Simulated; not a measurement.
# What PBE and CCSD(T) cost for C2HOS

C2HOS has 5 atoms, and is taken here as neutral and with spin multiplicity 2. A run at the CCSD(T)/def2-TZVPP level (149 basis functions) finished in 27 s, on 2 threads of an Arm Neoverse V2.

Neighbour distances: S–O 1.49 Å, C–S 1.69 Å, C–C 1.21 Å, C–H 1.07 Å. Single points, computed with an electronic-structure code. Settings: def2-TZVPP (149 functions); unrestricted. Each run used 2 threads of an Arm Neoverse V2.

| Method | Energy (hartree) | Correlation energy (hartree) | Wall time | Notes |
| --- | --- | --- | --- | --- |
| PBE-D4 | −549.85195 | – | 1.9 s |  |
| r²SCAN-D4 | −550.07997 | – | 4.7 s |  |
| B3LYP-D4 | −550.20923 | – | 2.8 s |  |
| PBE0-D4 | −549.87296 | – | 2.5 s |  |
| ωB97M-V | −550.11529 | – | 9.0 s |  |
| CCSD(T) | −549.40858 | −0.73924 | 27 s | 8 frozen orbitals |

No ratio to PBE-D4 is drawn for the higher levels, because of different settings or searches for a lower state. ⟨S²⟩ of the unrestricted determinant reaches 0.90, against 0.75 for a pure spin state.

The CCSD(T) run was launched with `dft run in.yaml --threads 2 --pin off --events-out ev --progress --plain --max-ram 4352MiB`.

Each time is the wall time of a single run on a host shared with other jobs, which makes it rough. The program was a development build of December 2026, and later builds may differ in speed. Unless noted, its times include a search for a lower state from other starts. Results belong to these settings; their convergence is not shown here.
